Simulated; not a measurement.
# The cost of calculations on C2H4Si2

C2H4Si2 (SMILES [SiH2]=C=C=[SiH2]) has 8 atoms, and is taken here as neutral and with spin multiplicity 1. A run at the r²SCAN-D4/def2-SVP level (84 basis functions) needed 2.3 s, on 2 threads of an Intel Xeon at 2.5 GHz (Skylake/Cascade Lake). Every run below took under ten seconds.

Neighbour distances: Si–C 1.76 Å, C–C 1.25 Å, Si–H 1.45 Å. Single points, computed with an electronic-structure code. Hardware for each run: 2 threads of an Intel Xeon at 2.5 GHz (Skylake/Cascade Lake).

| Method | Basis | Energy (hartree) | Wall time | Notes |
| --- | --- | --- | --- | --- |
| r²SCAN-D4 | def2-SVP (84 functions) | −657.11441 | 2.3 s | no search from other starts |
| HF | STO-3G (32 functions) | −648.08782 | 0.46 s |  |

No ratio is drawn from the two times, since the runs differ in settings.

The r²SCAN-D4/def2-SVP run was launched with `dft run input.yaml --threads 2 --pin off --max-ram 4350MiB --events-out events.jsonl --progress --plain --runs-dir runs`.

Times are wall-clock times, each measured once on a shared host, where other jobs can slow it. The times of the program are those of a development build of December 2026. Unless noted, its times include a search for a lower state from other starts. Results belong to these settings; their convergence is not shown here.
